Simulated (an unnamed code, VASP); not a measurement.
# Timings for LaYF6: r²SCAN

The system is a crystal of composition LaYF6. A relaxation of cell and atoms at the r²SCAN+rVV10 level (8 atoms, 6×6×4 k mesh) needed 57 min in VASP, with 1 MPI rank on an AMD EPYC (Zen 5).

Starting cell: 8 atoms, space group P4/mmm, edges of 3.721, 3.721 and 6.461 Å, angles of 90°, 11.18 Å³ per atom. Relaxation of cell and atoms, run with VASP 6.6.1. Settings: plane waves to 660 eV with PAW (F, La, Y_sv); a 6×6×4 k mesh; no spin polarisation. r²SCAN+rVV10 took 57 min with 1 MPI rank on an AMD EPYC (Zen 5). Result: relaxed volume 11.22 Å³/atom, gap 5.44 eV.

The time of r²SCAN+rVV10 includes a first relaxation with PBE, which took 11 min.

Starting cell: 8 atoms, space group P4/mmm, edges of 3.697, 3.697 and 8.231 Å, angles of 90°, 14.06 Å³ per atom. Relaxation of cell and atoms, run with the unnamed code. Settings: plane waves to 420 eV with PAW; a 6×6×4 k mesh; no spin polarisation; PBEsol. Result: relaxed volume 11.18 Å³/atom, gap 4.73 eV.

Each step of the r²SCAN+rVV10 run was launched with `mpirun -np 1 vasp_std > vasp.out`.

Times are wall-clock times, each measured once on a host shared with other jobs, which makes it rough. The unnamed code was a development build of December 2026. Gaps are read on the k mesh, which can miss the band edges. The results hold for the settings shown, and need not be converged.
